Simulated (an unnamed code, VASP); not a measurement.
# What r²SCAN cost for ScV

The system is a crystal of composition ScV. A run at the r²SCAN level (4 atoms, 6×6×6 k mesh) finished in 5.2 min in VASP, with 1 MPI rank on an Intel Xeon (Emerald Rapids).

Starting cell: 4 atoms, space group Cmcm, edges of 5.484, 5.484 and 2.999 Å, angles of 90°, 90° and 127°, 18.00 Å³ per atom. Relaxation of cell and atoms, computed with the unnamed code. Further output: fields on a grid. Settings: plane waves to 420 eV with PAW; a 10×10×14 k mesh; no spin polarisation; PBEsol. Result: relaxed volume 18.03 Å³/atom, no gap.

Another cell: 4 atoms, space group Cmcm, edges of 4.732, 5.185 and 2.864 Å, angles of 90°, 90° and 62.9°, 15.63 Å³ per atom. Single point with forces, stress and fields on a grid, run with VASP 6.6.1. Settings: plane waves to 520 eV with PAW (Sc_sv, V_sv); a 6×6×6 k mesh; no spin polarisation. r²SCAN took 5.2 min with 1 MPI rank on an Intel Xeon (Emerald Rapids). Result: no gap, pressure 21.0 GPa, largest force 0.112 eV/Å.

The time of r²SCAN includes a first step with PBE, which took 64 s.

Each step of the r²SCAN run was launched with `mpirun -np 1 vasp_std > vasp.out`.

Each time is the wall time of a single run on a host shared with other jobs, which makes it rough. The results hold for the settings shown, and need not be converged.
